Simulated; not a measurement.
# Si3H2ClF at 2 levels of theory: results, times and hardware

Si3H2ClF has 7 atoms, and is taken here with a charge of +1 and with spin multiplicity 2. A run at the r²SCAN-D4/def2-SVP level (96 basis functions) took 3.6 s, on 2 threads of an Intel Xeon Platinum 8259CL (Cascade Lake). Every run below took under ten seconds.

Neighbour distances: Si–Cl 2.05 Å, Si–Si 2.30 to 2.32 Å, Si–F 1.62 Å, Si–H 1.47 Å. Single points, run with an electronic-structure code. Settings: unrestricted. Each run used 2 threads of an Intel Xeon Platinum 8259CL (Cascade Lake).
- r²SCAN-D4 (def2-SVP, 96 functions; no search from other starts): 3.6 s; energy −1428.78532 hartree
- HF (STO-3G, 43 functions): 1.6 s; energy −1410.40084 hartree

No ratio is drawn from the two times, since the runs differ in settings.

The r²SCAN-D4/def2-SVP run was launched with `dft run input.yaml --threads 2 --pin off --max-ram 4350MiB --events-out events.jsonl --progress --plain --runs-dir runs`.

Times are wall-clock times, each measured once on a shared host, where other jobs can slow it. The times of the program are those of a development build of December 2026. Unless noted, its times include a search for a lower state from other starts. The results hold for the settings shown, and need not be converged.
